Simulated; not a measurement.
# C5H9N: results and run times by method

C5H9N (SMILES CC=CC=CN) has 15 atoms, and is taken here as neutral and with spin multiplicity 1. A run at the CCSD(T)/def2-SVP level (129 basis functions) finished in 10 s, on 2 threads of an Intel Xeon 6975P-C (Granite Rapids). Every run below took under a minute.

Neighbour distances: C–N 1.38 Å, C–C 1.36 to 1.50 Å, N–H 1.02 Å, C–H 1.10 to 1.11 Å. Single points, run with an electronic-structure code. Hardware for each run: 2 threads of an Intel Xeon 6975P-C (Granite Rapids).

| Method | Basis | Energy (hartree) | Correlation energy (hartree) | Wall time | Notes |
| --- | --- | --- | --- | --- | --- |
| MP2 | def2-TZVPP (312 functions) | −250.12219 | −1.03783 | 7.2 s | 6 frozen orbitals |
| CCSD(T) | def2-SVP (129 functions) | −249.75302 | −0.94447 | 10 s | 6 frozen orbitals |

No ratio is drawn from the two times, since the runs differ in settings.

Another geometry was used too. Neighbour distances: C–N 1.38 Å, C–C 1.33 to 1.49 Å, N–H 1.01 Å, C–H 1.08 to 1.09 Å. Single point, computed with an electronic-structure code. Settings: def2-SVP (129 functions); no search from other starts. r²SCAN-D4 took 1.2 s on 2 threads of an Intel Xeon 6975P-C (Granite Rapids). Result: energy −250.33034 hartree, HOMO–LUMO gap 3.89 eV.

The CCSD(T)/def2-SVP run was launched with `dft run input.yaml --threads 2 --pin off --max-ram 5220MiB --events-out events.jsonl --progress --plain --runs-dir runs`.

Times are wall-clock times, each measured once on a shared host, where other jobs can slow it. The program was a development build of December 2026, and later builds may differ in speed. Unless noted, its times include a search for a lower state from other starts. Results belong to these settings; their convergence is not shown here.
